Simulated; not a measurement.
# Ti16N16F: results and run times by method

The system is a supercell of composition Ti16N16F. A run at the r²SCAN level (33 atoms, 3×3×3 k mesh) finished in 5.0 s, on one NVIDIA H100 GPU and 2 threads of an AMD EPYC 7R13 (Zen 3).

Cell: 33 atoms, edges of 7.356 Å, angles of 109.5°, 9.28 Å³ per atom. Single points with forces, run with an electronic-structure code. Settings: a 3×3×3 k mesh; no spin polarisation. Each run used one NVIDIA H100 GPU and 2 threads of an AMD EPYC 7R13 (Zen 3).

| Method | Basis | Gap (eV) | Largest force (eV/Å) | Wall time |
| --- | --- | --- | --- | --- |
| LDA | PAW, 420 eV | none | 0.066 | 4.6 s |
| PBEsol | PAW, 420 eV | none | 0.040 | 3.4 s |
| r²SCAN | PAW, 500 eV | none | 0.169 | 5.0 s |

No ratio to LDA is drawn for r²SCAN, since the runs differ in settings.

Times are wall-clock times, each measured once on a shared host, where other jobs can slow it. Other jobs may have used the GPU too. The times of the program are those of a development build of December 2026. The results hold for the settings shown, and need not be converged.
